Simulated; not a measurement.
# Si2NH6OF at 8 levels of theory: results, times and hardware

Si2NH6OF (SMILES N[SiH2][SiH](O)F) has 11 atoms, and is taken here as neutral and with spin multiplicity 1. A run at the CCSD(T)/def2-TZVPP level (261 basis functions) finished in 2.4 min, on 4 threads of an Arm Neoverse V2. Every run below took under five minutes.

Neighbour distances include: Si–Si 2.35 Å, Si–F 1.60 Å, Si–O 1.64 Å, Si–N 1.74 Å. Single points, computed with an electronic-structure code. Each run used 4 threads of an Arm Neoverse V2.

| Method | Basis | Energy (hartree) | Correlation energy (hartree) | HOMO–LUMO gap (eV) | Dipole (D) | Wall time | Notes |
| --- | --- | --- | --- | --- | --- | --- | --- |
| PBE-D4 | def2-TZVPP (261 functions) | −812.13828 | – | 4.87 | 3.28 | 2.1 s | also forces |
| r²SCAN-D4 | def2-TZVPP (261 functions) | −812.52040 | – | 5.50 | 3.33 | 3.8 s | also forces |
| PBE0-D4 | def2-TZVPP (261 functions) | −812.19996 | – | 6.99 | – | 2.6 s |  |
| ωB97M-V | def2-TZVPP (261 functions) | −812.56364 | – | 10.78 | 3.37 | 9.5 s | also forces |
| ωB97X-V | def2-TZVPP (261 functions) | −812.51106 | – | 11.32 | – | 6.5 s |  |
| B2PLYP | def2-TZVPP (261 functions) | −812.29500 | – | – | – | 4.5 s | 13 frozen orbitals |
| MP2 | def2-QZVPP (491 functions) | −811.44287 | −1.02881 | – | – | 21 s | 13 frozen orbitals |
| CCSD(T) | def2-TZVPP (261 functions) | −811.40536 | −1.02120 | – | – | 2.4 min | 13 frozen orbitals |

On like hardware and at like settings, r²SCAN-D4/def2-TZVPP took about 1.8 times as long as PBE-D4/def2-TZVPP, and ωB97M-V/def2-TZVPP about 4.5 times. No ratio to PBE-D4/def2-TZVPP is drawn for the other higher levels, since the runs differ in settings.

The CCSD(T)/def2-TZVPP run was launched with `dft run in.yaml --threads 4 --pin off --events-out ev --progress --plain --max-ram 10444MiB`.

Times are wall-clock times, each measured once on a host shared with other jobs, which makes it rough. The times of the program are those of a development build of December 2026. Unless noted, its times include a search for a lower state from other starts. Results belong to these settings; their convergence is not shown here.
